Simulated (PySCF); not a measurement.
# How long does B3LYP take for ThN4H8?

ThN4H8 has 13 atoms, and is taken here as neutral and with spin multiplicity 1. A run at the B3LYP level (183 basis functions) needed 9.7 s in PySCF, on 4 threads of an Arm Neoverse V2, building on an earlier run.

Neighbour distances: Th–N 2.27 Å, N–H 1.02 Å. Single points with forces, computed with PySCF 2.14.0. Settings: Th Stuttgart RSC 1997 with ECP60, N def2-SVP, H def2-SVP (183 functions); density fitting; started from an earlier run. Each run used 4 threads of an Arm Neoverse V2.

| Method | Energy (hartree) | HOMO–LUMO gap (eV) | Wall time |
| --- | --- | --- | --- |
| BLYP | −631.31623 | 3.47 | 9.8 s |
| PBE | −631.19929 | 3.58 | 9.7 s |
| B3LYP | −631.54133 | 5.17 | 9.7 s |
| TPSSh | −631.32168 | 4.68 | 15 s |

No ratio to PBE is drawn for B3LYP or TPSSh, because of a start from an earlier run.

The B3LYP run was launched with `OMP_NUM_THREADS=4 python run.py`.

Times are wall-clock times, each measured once on a shared host, where other jobs can slow it. The results hold for the settings shown, and need not be converged.
